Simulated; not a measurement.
# How long does HSE06 take for CdZnO2?

The system is a crystal of composition CdZnO2. A run at the HSE06 level (4 atoms, 6×6×6 k mesh) needed 2.3 min, on 2 threads of an Arm Neoverse V1.

Cell: 4 atoms, space group R-3m, edges of 5.543 Å, angles of 33.1°, 11.31 Å³ per atom. Single points with forces and stress, run with an electronic-structure code. Settings: no spin polarisation.
- PBE (plane waves to 420 eV with PAW; 6×6×6 mesh; also fields on a grid): 1.1 s on 4 threads of an Arm Neoverse V1; gap 0.05 eV, pressure 6.5 GPa, largest force 0.041 eV/Å
- r²SCAN (plane waves to 500 eV with PAW; 10×10×10 mesh; also bands on a path): 11 s on 2 threads of an Arm Neoverse V1; gap 0.58 eV, pressure 0.0 GPa, largest force 0.000 eV/Å
- HSE06 (plane waves to 420 eV with PAW; 6×6×6 mesh; also bands on a path and fields on a grid): 2.3 min on 2 threads of an Arm Neoverse V1; gap 1.52 eV, pressure 0.3 GPa, largest force 0.139 eV/Å

No ratio to PBE is drawn for r²SCAN or HSE06, since the runs differ in hardware and settings. The gap is 1.47 eV wider with HSE06 than with PBE.

Starting cell: 4 atoms, space group R-3m, edges of 5.615 Å, angles of 33.2°, 11.78 Å³ per atom. Relaxation of cell and atoms, run with an electronic-structure code. Settings: plane waves to 500 eV with PAW; an 8×8×8 k mesh; no spin polarisation. r²SCAN took 22 s on 2 threads of an Arm Neoverse V1. Result: relaxed volume 11.31 Å³/atom, gap 0.58 eV.

The HSE06 run was launched with `dft run input.yaml --threads 2 --pin off --max-ram 2211MiB --backend cpu --events-out ev --progress --plain --runs-dir out`.

Times are wall-clock times, each measured once on a shared host, where other jobs can slow it. The times of the program are those of a development build of December 2026. Gaps are read on the k mesh, which can miss the band edges. Results belong to these settings; their convergence is not shown here.
